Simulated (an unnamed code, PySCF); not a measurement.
C3H7N3Si: results and run times by method

C3H7N3Si (SMILES Cc1cn([SiH3])nn1) has 14 atoms, and is taken here as neutral and with spin multiplicity 1.

Neighbour distances include: Si–N 1.76 Å, N–N 1.27 to 1.34 Å, C–N 1.36 Å, C–C 1.37 to 1.48 Å. Single points, run with the unnamed code. Each one ran with 4 threads of an Arm Neoverse V1.

Method     Basis                     Energy (hartree)  Wall time  Notes
r²SCAN-D4  def2-SVP (137 functions)  −571.76866        1.9 s      no search from other starts
HF         STO-3G (46 functions)     −563.11472        0.18 s

No cost ratio is given, since the runs differ in settings.

Another geometry was used too. Neighbour distances include: Si–N 1.78 Å, N–N 1.35 Å, C–N 1.37 Å, C–C 1.33 to 1.54 Å. TDDFT calculation with polarisability and fields on a grid, computed with PySCF 2.14.0 (with in-house routines). Settings: def2-SVPD (200 functions); density fitting; CAM-B3LYP (5 singlets and 2 triplets). Result: lowest singlet excitation 5.32 eV, HOMO–LUMO gap 9.04 eV.

The r²SCAN-D4/def2-SVP run was launched with:
    dft run input.yaml --threads 4 --pin off --max-ram 7830MiB --events-out events.jsonl --progress --plain --runs-dir runs

Times are wall-clock times, each measured once on a shared host, where other jobs can slow it. The times of the unnamed code are those of a development build of December 2026. Unless noted, its times include a search for a lower state from other starts. The results hold for the settings shown, and need not be converged.
